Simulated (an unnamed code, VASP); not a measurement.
What HSE06 cost for Si46C48

The system is a supercell of composition Si46C48. A run at the HSE06 level (94 atoms, 1×1×1 shifted k mesh) needed 30 s in the unnamed code, on one NVIDIA GB200 GPU and 8 threads of an Arm Neoverse V2.

Cell: 94 atoms, edges of 9.234, 10.663 and 10.076 Å, angles of 90°, 10.55 Å³ per atom. Single point with forces, populations and analysis of states, computed with the unnamed code. Settings: plane waves to 420 eV with PAW; a 1×1×1 shifted k mesh; spin-polarised; symmetry off. HSE06 took 30 s on one NVIDIA GB200 GPU and 8 threads of an Arm Neoverse V2. Result: largest force 0.491 eV/Å.

At one k point in this cell, the results of HSE06 may be off.

The cell is the same as above. Single point with forces, stress, populations and fields on a grid, run with VASP 6.6.1. Settings: plane waves to 520 eV with PAW (C, Si); a 1×1×1 shifted k mesh; spin-polarised; symmetry off; PBEsol with 4 MPI ranks on an AMD EPYC 9R45 (Zen 5). Result: pressure 1.4 GPa, largest force 0.045 eV/Å, net moment 3.95 μB.

The HSE06 run was launched with:
    dft run in.yaml --threads 8 --pin off --max-ram 118750MiB --runs-dir r --events-out ev --progress --plain --backend cuda --devices 0, --max-vram 170GiB

Times are wall-clock times, each measured once on a host shared with other jobs, which makes it rough. Other jobs may have used the GPU too. The times of the unnamed code are those of a development build of December 2026. With spin, its times can include a search for a lower state. Some runs may not have reached the lowest state. The results hold for the settings shown, and need not be converged.
